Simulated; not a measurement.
CH2FSiZn at 3 levels of theory: results, times and hardware

CH2FSiZn has 6 atoms, and is taken here with a charge of +1 and with spin multiplicity 1. A run at the CCSD(T)/def2-TZVP level (159 basis functions) needed 50 s, on 2 threads of an Arm Neoverse V2.

Neighbour distances include: Zn–C 1.98 Å, Si–F 1.59 Å, Si–C 1.80 Å, Si–H 1.44 Å. Single points, run with an electronic-structure code. Each run used 2 threads of an Arm Neoverse V2.

Method     Basis                    Energy (hartree)  Wall time  Notes
r²SCAN-D4  def2-SVP (87 functions)  −2207.15855       1.4 s      no search from other starts
HF         STO-3G (39 functions)    −2179.28171       0.72 s

No cost ratio is given, since the runs differ in settings.

Another geometry was used too. Neighbour distances include: Zn–C 1.87 Å, Si–F 1.60 Å, Si–C 1.71 Å, Si–H 1.47 Å. Single point, computed with an electronic-structure code. Settings: def2-TZVP (159 functions). CCSD(T) (12 frozen orbitals) took 50 s on 2 threads of an Arm Neoverse V2. Result: energy −2206.13576 hartree, correlation energy −1.13279 hartree.

The CCSD(T)/def2-TZVP run was launched with:
    dft run input.yaml --threads 2 --pin off --max-ram 4350MiB --events-out events.jsonl --progress --plain --runs-dir runs

Times are wall-clock times, each measured once on a host shared with other jobs, which makes it rough. The times of the program are those of a development build of December 2026. Unless noted, its times include a search for a lower state from other starts. The results hold for the settings shown, and need not be converged.
